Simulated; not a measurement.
# The cost of calculations on CuSiHOF2

CuSiHOF2 (SMILES [OH][Cu-][Si+](F)F) has 6 atoms, and is taken here as neutral and with spin multiplicity 1. A run at the r²SCAN-D4/def2-SVP level (96 basis functions) took 3.9 s, on 1 thread of an Arm Neoverse V1. Every run below took under ten seconds.

Neighbour distances: Cu–Si 2.18 Å, Cu–O 1.76 Å, Si–F 1.61 Å, O–H 0.96 Å. Single points, computed with an electronic-structure code. Hardware for each run: 1 thread of an Arm Neoverse V1.

| Method | Basis | Energy (hartree) | Wall time | Notes |
| --- | --- | --- | --- | --- |
| r²SCAN-D4 | def2-SVP (96 functions) | −2204.93333 | 3.9 s | no search from other starts |
| HF | STO-3G (43 functions) | −2176.38315 | 4.5 s |  |

No cost ratio is given, since the runs differ in settings.

The r²SCAN-D4/def2-SVP run was launched with `dft run input.yaml --threads 1 --pin off --max-ram 2610MiB --events-out events.jsonl --progress --plain --runs-dir runs`.

Times are wall-clock times, each measured once on a shared host, where other jobs can slow it. The times of the program are those of a development build of December 2026. Unless noted, its times include a search for a lower state from other starts. The results hold for the settings shown, and need not be converged.
